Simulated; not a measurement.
# Timings for C4H4BFO: r²SCAN and PBE0

C4H4BFO (SMILES OC1=CB(F)C=C1) has 11 atoms, and is taken here as neutral and with spin multiplicity 3, which need not be its ground state. A run at the PBE0/def2-SVPD level (178 basis functions) finished in 26 s, on 2 threads of an AMD EPYC (Zen 3).

Neighbour distances include: C–O 1.34 Å, B–F 1.33 Å, C–C 1.34 to 1.51 Å, B–C 1.54 to 1.61 Å. Single point, computed with an electronic-structure code. Settings: def2-SVPD (178 functions); unrestricted. PBE0 took 26 s on 2 threads of an AMD EPYC (Zen 3). Result: energy −354.06409 hartree.

Another geometry was used too. Neighbour distances include: C–O 1.34 Å, B–F 1.32 Å, C–C 1.33 to 1.49 Å, B–C 1.54 to 1.60 Å. Single point, run with an electronic-structure code. Settings: def2-SVP (118 functions); unrestricted; no search from other starts. r²SCAN-D4 took 9.6 s on 2 threads of an AMD EPYC (Zen 3). Result: energy −354.25321 hartree.

The PBE0/def2-SVPD run was launched with `dft run input.yaml --threads 2 --pin off --max-ram 5220MiB --events-out events.jsonl --progress --plain --runs-dir runs`.

Each time is the wall time of a single run on a host shared with other jobs, which makes it rough. The program was a development build of December 2026, and later builds may differ in speed. Unless noted, its times include a search for a lower state from other starts. The results hold for the settings shown, and need not be converged.
